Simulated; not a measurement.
# NHSeO at 2 levels of theory: results, times and hardware

NHSeO (SMILES N=[Se]=O) has 4 atoms, and is taken here as neutral and with spin multiplicity 3, which need not be its ground state. A run at the PBE0/def2-TZVPD level (143 basis functions) needed 24 s, on 1 thread of an AMD EPYC (Zen 3).

Neighbour distances: Se–O 1.65 Å, N–Se 1.71 Å, N–H 1.04 Å. Single point, run with an electronic-structure code. Settings: def2-TZVPD (143 functions); unrestricted. PBE0 took 24 s on 1 thread of an AMD EPYC (Zen 3). Result: energy −2531.61585 hartree.

Another geometry was used too. Neighbour distances: Se–O 1.59 Å, N–Se 1.65 Å, N–H 1.02 Å. Single point, run with an electronic-structure code. Settings: def2-SVP (65 functions); unrestricted; no search from other starts. r²SCAN-D4 took 6.3 s on 1 thread of an AMD EPYC (Zen 3). Result: energy −2531.49091 hartree.

The PBE0/def2-TZVPD run was launched with `dft run input.yaml --threads 1 --pin off --max-ram 2610MiB --events-out events.jsonl --progress --plain --runs-dir runs`.

Times are wall-clock times, each measured once on a host shared with other jobs, which makes it rough. The times of the program are those of a development build of December 2026. Unless noted, its times include a search for a lower state from other starts. Results belong to these settings; their convergence is not shown here.
